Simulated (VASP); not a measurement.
# TiSi24O48: results and run times by method

The system is a supercell of composition TiSi24O48 with a charge of +2 per cell. A run at the r²SCAN level (73 atoms, 1×1×1 k mesh) finished in 12 min in VASP, on one NVIDIA H100 GPU and 4 MPI ranks on an AMD EPYC 7R13 (Zen 3).

Cell: 73 atoms, edges of 10.042, 10.042 and 11.019 Å, angles of 90°, 90° and 120°, 13.18 Å³ per atom. Single points with forces, stress and populations, computed with VASP 6.6.1. Settings: a 1×1×1 k mesh; spin-polarised; total moment held.
- PBE (plane waves to 520 eV with PAW (O, Si, Ti_sv); also fields on a grid): 16 min with 1 MPI rank on an AMD EPYC (Zen 5); largest force 0.046 eV/Å, net moment 2.00 μB
- r²SCAN (plane waves to 580 eV with PAW (O, Si, Ti_sv)): 12 min on one NVIDIA H100 GPU and 4 MPI ranks on an AMD EPYC 7R13 (Zen 3); largest force 0.357 eV/Å, net moment 2.00 μB

No ratio is drawn from the two times, since the runs differ in hardware and settings. The time of r²SCAN includes a first step with PBE, which took 7.6 min. A busy host probably lengthened the run of r²SCAN.

Each step of the r²SCAN run was launched with `mpirun -np 4 vasp_gam > vasp.out`.

Each time is the wall time of a single run on a shared host, where other jobs can slow it. Other jobs may have used the GPU too. The 1×1×1 mesh is coarse, and a denser one would cost more. Results belong to these settings; their convergence is not shown here.
